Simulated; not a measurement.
# Timings for SiICl3: PBE, CCSD(T) and more

SiICl3 (SMILES Cl[Si](Cl)(Cl)I) has 5 atoms, and is taken here as neutral and with spin multiplicity 1. A run at the CCSD(T)/def2-TZVP level (198 basis functions) needed 4.1 s, on one NVIDIA H100 GPU and 2 threads of an AMD EPYC 7R13 (Zen 3), building on an earlier run. Every run below took under a minute.

Neighbour distances: Si–I 2.41 Å, Si–Cl 2.03 Å. Single points, run with an electronic-structure code. Settings: def2-SVP (98 functions); core potential. Hardware for each run: 1 thread of an Arm Neoverse V2.

| Method | Energy (hartree) | Correlation energy (hartree) | HOMO–LUMO gap (eV) | Wall time | Notes |
| --- | --- | --- | --- | --- | --- |
| BLYP | −1967.37101 | – | 4.75 | 9.0 s |  |
| PBE | −1966.73020 | – | 4.83 | 8.7 s |  |
| r²SCAN | −1967.46891 | – | 5.41 | 20 s |  |
| HF | −1963.74858 | – | 13.25 | 4.5 s |  |
| B3LYP | −1967.60020 | – | 6.41 | 11 s |  |
| HSE06 | −1966.86989 | – | 6.14 | 11 s |  |
| PBE0 | −1966.90054 | – | 6.91 | 11 s |  |
| B2PLYP | −1966.60626 | – | – | 17 s | 24 frozen orbitals |
| MP2 | −1964.35169 | −0.60311 | – | 5.4 s | 24 frozen orbitals |
| RPA@PBE | −1964.65728 | −0.95175 | – | 16 s | 24 frozen orbitals |
| CCSD(T) | −1964.40843 | −0.65985 | – | 31 s | 24 frozen orbitals |

On like hardware and at like settings, B2PLYP took about 1.9 times as long as PBE, MP2 about 0.62 times and RPA@PBE about 1.8 times. A ratio under one can come from fewer iterations or a quieter host. No ratio to PBE is drawn for CCSD(T), since the runs differ in settings. MP2 gives 91 % of the correlation energy of CCSD(T).

Another geometry was used too. Neighbour distances: Si–I 2.44 Å, Si–Cl 2.06 Å. Single points, run with an electronic-structure code. Settings: def2-TZVP (198 functions); no search from other starts; core potential; started from an earlier run.

| Method | Energy (hartree) | Correlation energy (hartree) | HOMO–LUMO gap (eV) | Wall time | Hardware | Notes |
| --- | --- | --- | --- | --- | --- | --- |
| PBE-D4 | −1967.34303 | – | 4.44 | 2.1 s | 2 threads, AMD EPYC 7R13 (Zen 3) |  |
| CCSD(T) | −1965.56242 | −1.22044 | – | 4.1 s | 1 × NVIDIA H100 + 2 threads, AMD EPYC 7R13 (Zen 3) | 24 frozen orbitals |

No ratio is drawn from the two times, since the runs differ in hardware.

The CCSD(T)/def2-TZVP run was launched with `dft run in.yaml --threads 2 --pin off --events-out ev --progress --plain --max-ram 22528MiB --backend cuda --devices 0, --max-vram 18GiB`.

Times are wall-clock times, each measured once on a host shared with other jobs, which makes it rough. Other jobs may have used the GPU too. The program was a development build of December 2026, and later builds may differ in speed. Unless noted, its times include a search for a lower state from other starts. Results belong to these settings; their convergence is not shown here.
